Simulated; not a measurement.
# What r²SCAN50 and B2GP-PLYP cost for TiH2O2Br2

TiH2O2Br2 (SMILES [OH][Ti]([OH])([Br])[Br]) has 7 atoms, and is taken here as neutral and with spin multiplicity 3, which need not be its ground state. A run at the B2GP-PLYP/def2-TZVPP level (250 basis functions) took 1.7 min, on 8 threads of an Arm Neoverse V2. Every run below took under five minutes.

Neighbour distances: Ti–Br 2.36 Å, Ti–O 1.76 to 1.77 Å, O–H 0.96 Å. Single points, run with an electronic-structure code. Settings: unrestricted. Each run used 8 threads of an Arm Neoverse V2.
- r²SCAN50 (def2-TZVPD, 260 functions; also forces): 95 s; energy −6149.38152 hartree, dipole 1.29 D
- B2GP-PLYP (def2-TZVPP, 250 functions; 25 frozen orbitals; scalar-relativistic): 1.7 min; energy −6201.50843 hartree

No cost ratio is given, since the runs differ in settings.

The B2GP-PLYP/def2-TZVPP run was launched with `dft run in.yaml --threads 8 --pin off --events-out ev --progress --plain --max-ram 18278MiB`.

Each time is the wall time of a single run on a host shared with other jobs, which makes it rough. The times of the program are those of a development build of December 2026. Unless noted, its times include a search for a lower state from other starts. The results hold for the settings shown, and need not be converged.
